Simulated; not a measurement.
# Timings for W3Re: PBE and r²SCAN

The system is a crystal of composition W3Re. A relaxation of cell and atoms at the r²SCAN level (4 atoms, 6×6×4 k mesh) needed 37 s, on 1 thread of a virtual AMD Turin (Zen 5). Every run below took under a minute.

Starting cell: 4 atoms, space group P6/mmm, edges of 4.140, 4.140 and 4.370 Å, angles of 90°, 90° and 120°, 16.22 Å³ per atom. Relaxations of cell and atoms, run with an electronic-structure code. Settings: a 6×6×4 k mesh; no spin polarisation.

| Method | Basis | Relaxed volume (Å³/atom) | Gap (eV) | Wall time | Hardware |
| --- | --- | --- | --- | --- | --- |
| PBE | PAW, 420 eV | 21.81 | none | 28 s | 1 thread, Arm Neoverse V1 |
| r²SCAN | PAW, 500 eV | 21.41 | none | 37 s | 1 thread, virtual AMD Turin (Zen 5) |

No cost ratio is given, since the runs differ in hardware and settings.

The r²SCAN run was launched with `dft run input.yaml --threads 1 --pin off --max-ram 3072MiB --backend cpu --events-out ev --progress --plain --runs-dir out`.

Each time is the wall time of a single run on a host shared with other jobs, which makes it rough. The program was a development build of December 2026, and later builds may differ in speed. The results hold for the settings shown, and need not be converged.
